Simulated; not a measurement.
# The cost of calculations on CH5AlCaO

CH5AlCaO has 9 atoms, and is taken here as neutral and with spin multiplicity 1. A run at the r²SCAN-D4/def2-SVP level (95 basis functions) needed 1.8 s, on 2 threads of an Arm Neoverse V2. Every run below took under ten seconds.

Neighbour distances include: Ca–Al 2.91 Å, Ca–O 1.97 Å, Ca–C 2.66 Å, Al–O 1.76 Å. Single points, run with an electronic-structure code. Hardware for each run: 2 threads of an Arm Neoverse V2.
- r²SCAN-D4 (def2-SVP, 95 functions; no search from other starts): 1.8 s; energy −1035.95762 hartree
- HF (STO-3G, 37 functions): 0.14 s; energy −1023.02329 hartree

No ratio is drawn from the two times, since the runs differ in settings.

The r²SCAN-D4/def2-SVP run was launched with `dft run input.yaml --threads 2 --pin off --max-ram 4350MiB --events-out events.jsonl --progress --plain --runs-dir runs`.

Times are wall-clock times, each measured once on a host shared with other jobs, which makes it rough. The program was a development build of December 2026, and later builds may differ in speed. Unless noted, its times include a search for a lower state from other starts. Results belong to these settings; their convergence is not shown here.
